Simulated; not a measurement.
# C5H9BO2 at 2 levels of theory: results, times and hardware

C5H9BO2 (SMILES BC1CC(C=O)CO1) has 17 atoms, and is taken here as neutral and with spin multiplicity 1. A run at the r²SCAN-D4/def2-SVP level (157 basis functions) needed 2.2 s, on 2 threads of an Intel Xeon 6975P-C (Granite Rapids).

Neighbour distances include: C–O 1.20 to 1.42 Å, C–C 1.50 to 1.55 Å, B–C 1.57 Å, C–H 1.09 to 1.11 Å. Single points, run with an electronic-structure code. Hardware for each run: 2 threads of an Intel Xeon 6975P-C (Granite Rapids).
- r²SCAN-D4 (def2-SVP, 157 functions; no search from other starts): 2.2 s; energy −370.69765 hartree, HOMO–LUMO gap 3.61 eV
- HF (STO-3G, 49 functions): 0.28 s; energy −364.30552 hartree

No cost ratio is given, since the runs differ in settings.

The r²SCAN-D4/def2-SVP run was launched with `dft run input.yaml --threads 2 --pin off --max-ram 5220MiB --events-out events.jsonl --progress --plain --runs-dir runs`.

Times are wall-clock times, each measured once on a shared host, where other jobs can slow it. The times of the program are those of a development build of December 2026. Unless noted, its times include a search for a lower state from other starts. Results belong to these settings; their convergence is not shown here.
